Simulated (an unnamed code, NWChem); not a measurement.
# The cost of calculations on CHCl2F

CHCl2F has 5 atoms, and is taken here with a charge of +1 and with spin multiplicity 2. A run at the CCSD(T)/def2-QZVPP level (272 basis functions) needed 53 min in the unnamed code, on 4 threads of an Intel Xeon Platinum 8488C (Sapphire Rapids).

Neighbour distances: C–Cl 1.76 Å, C–F 1.34 Å, C–H 1.09 Å. Single points, computed with the unnamed code. Settings: unrestricted. Each one ran with 4 threads of an Intel Xeon Platinum 8488C (Sapphire Rapids).

| Method | Basis | Energy (hartree) | Correlation energy (hartree) | Wall time | Notes |
| --- | --- | --- | --- | --- | --- |
| PBE-D4 | def2-TZVPP | −1058.10786 | – | 7.2 s |  |
| r²SCAN-D4 | def2-TZVPP | −1058.48685 | – | 14 s |  |
| B3LYP-D4 | def2-TZVPP | −1058.63871 | – | 4.6 s |  |
| PBE0-D4 | def2-TZVPP | −1058.16473 | – | 6.7 s |  |
| ωB97M-V | def2-TZVPP | −1058.51170 | – | 16 s |  |
| B2PLYP | def2-TZVPP | −1058.25357 | – | 11 s | 12 frozen orbitals |
| CCSD(T) | def2-TZVPP | −1057.38309 | −0.83733 | 73 s | 12 frozen orbitals |
| CCSD(T) | def2-QZVPP (272 functions) | −1057.48343 | −0.90567 | 53 min | 12 frozen orbitals |

No ratio to PBE-D4/def2-TZVPP is drawn for the higher levels, because of different settings or searches for a lower state. The T1 diagnostic reaches 0.065, so coupled cluster is less dependable here than usual.

Neighbour distances: C–Cl 1.76 Å, C–F 1.34 Å, C–H 1.09 Å. Single points, run with NWChem 7.3.0. Settings: unrestricted.

| Method | Basis | Energy (hartree) | Correlation energy (hartree) | Notes |
| --- | --- | --- | --- | --- |
| SVWN5 | 6-31G* (66 functions) | −1054.51523 | – |  |
| MP2 | 6-311+G** (110 functions) | −1057.11691 | −0.60631 | 12 frozen orbitals |

The CCSD(T)/def2-QZVPP run was launched with `dft run input.yaml --threads 4 --pin off --max-ram 10240MiB --backend cpu --events-out ev --progress --plain --runs-dir out`.

Each time is the wall time of a single run on a shared host, where other jobs can slow it. The unnamed code was a development build of December 2026, and later builds may differ in speed. Unless noted, its times include a search for a lower state from other starts. Results belong to these settings; their convergence is not shown here.
